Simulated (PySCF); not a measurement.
C3H7FSi at 2 levels of theory: results, times and hardware

C3H7FSi (SMILES FC1CC[SiH2]1) has 12 atoms, and is taken here as neutral and with spin multiplicity 1. An NMR calculation at the PBE0/6-31G level (63 basis functions) needed 4.2 s in PySCF, on 1 thread of an Arm Neoverse V1. Every run below took under a minute.

Neighbour distances include: Si–C 1.91 to 1.93 Å, C–F 1.39 Å, C–C 1.54 Å, Si–H 1.46 Å. NMR calculations, run with PySCF 2.14.0 (with in-house routines). Settings: density fitting. Each run used 1 thread of an Arm Neoverse V1.

Method  Basis                          Mean C shielding (ppm)  Mean H shielding (ppm)  HOMO–LUMO gap (eV)  Wall time
OPBE    6-311+G(2d,p) (185 functions)  147.7                   28.37                   5.42                28 s
PBE0    6-31G (63 functions)           160.4                   29.75                   7.99                4.2 s

No cost ratio is given, since the runs differ in settings.

Times are wall-clock times, each measured once on a host shared with other jobs, which makes it rough. The results hold for the settings shown, and need not be converged.
